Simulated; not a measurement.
What PBE and r²SCAN cost for GdBi

The system is a slab of composition GdBi. A run at the r²SCAN level (2 atoms, 10×10×1 k mesh) finished in 52 s, on 4 threads of an Arm Neoverse V1. Every run below took under a minute.

Cell: 2 atoms, edges of 4.341, 4.341 and 28.000 Å, angles of 90°. Single points with forces, stress, bands on a path, populations and fields on a grid, computed with an electronic-structure code. Settings: a 10×10×1 k mesh; spin-polarised.

Method        Basis        Gap (eV)  Net moment (μB)  Wall time  Hardware                    Notes
PBE-D3(BJ)+U  PAW, 420 eV  none      7.03             57 s       4 threads, Arm Neoverse V2  U = 6 eV on Gd; also DOS and Bader charges
r²SCAN        PAW, 500 eV  none      7.00             52 s       4 threads, Arm Neoverse V1

No cost ratio is given, since the runs differ in hardware and settings.

The r²SCAN run was launched with:
    dft run input.yaml --threads 4 --pin off --max-ram 10240MiB --backend cpu --events-out ev --progress --plain --runs-dir out

Times are wall-clock times, each measured once on a shared host, where other jobs can slow it. The times of the program are those of a development build of December 2026. With spin, its times can include a search for a lower state. Some runs may not have reached the lowest state. Results belong to these settings; their convergence is not shown here.
